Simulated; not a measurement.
# The cost of calculations on LiMg63O64

The system is a supercell of composition LiMg63O64. A run at the HSE06 level (128 atoms, 1×1×1 shifted k mesh) finished in 3.5 min, on one NVIDIA GB300 GPU and 32 threads of an Arm Neoverse V2. Every run below took under five minutes.

Cell: 128 atoms, edges of 11.920 Å, angles of 60°, 9.36 Å³ per atom. Single points with forces, populations and analysis of states, run with an electronic-structure code. Settings: a 1×1×1 shifted k mesh; spin-polarised; symmetry off. Each one ran with one NVIDIA GB300 GPU and 32 threads of an Arm Neoverse V2.
- r²SCAN (plane waves to 500 eV with PAW): 14 s; no gap, largest force 0.036 eV/Å, net moment 0.98 μB
- HSE06 (plane waves to 420 eV with PAW): 3.5 min; gap 0.25 eV, largest force 0.105 eV/Å, net moment 1.00 μB

No cost ratio is given, since the runs differ in settings. At one k point in this cell, the results of HSE06 may be off.

The HSE06 run was launched with `dft run in.yaml --threads 32 --pin off --max-ram 171000MiB --runs-dir r --events-out ev --progress --plain --backend cuda --devices 0,`.

Each time is the wall time of a single run on a shared host, where other jobs can slow it. Other jobs may have used the GPU too. The times of the program are those of a development build of December 2026. With spin, its times can include a search for a lower state. Gaps lie between the cell's highest filled and lowest empty level on the k mesh. The 1×1×1 mesh is coarse, and a denser one would cost more. The results hold for the settings shown, and need not be converged.
